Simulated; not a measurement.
# The cost of calculations on C6H12Ge

C6H12Ge has 19 atoms, and is taken here with a charge of +1 and with spin multiplicity 2. A run at the PBE0-D4/def2-TZVP level (306 basis functions) needed 18 s, on 4 threads of an Arm Neoverse V2. Every run below took under a minute.

Neighbour distances: Ge–C 1.99 Å, C–C 1.35 to 1.49 Å, Ge–H 1.55 Å, C–H 1.10 to 1.11 Å. Single points, run with an electronic-structure code. Settings: def2-TZVP (306 functions); unrestricted; no search from other starts. Each run used 4 threads of an Arm Neoverse V2.

| Method | Energy (hartree) | Wall time | Notes |
| --- | --- | --- | --- |
| PBE-D4 | −2311.97043 | 8.0 s | started from an earlier run |
| HF | −2309.31055 | 27 s | started from an earlier run |
| PBE0-D4 | −2312.04814 | 18 s |  |

No ratio to PBE-D4 is drawn for PBE0-D4, since the runs differ in settings.

The PBE0-D4 run was launched with `dft run in.yaml --threads 4 --pin off --events-out ev --progress --plain --max-ram 8704MiB`.

Each time is the wall time of a single run on a shared host, where other jobs can slow it. The times of the program are those of a development build of December 2026. The results hold for the settings shown, and need not be converged.
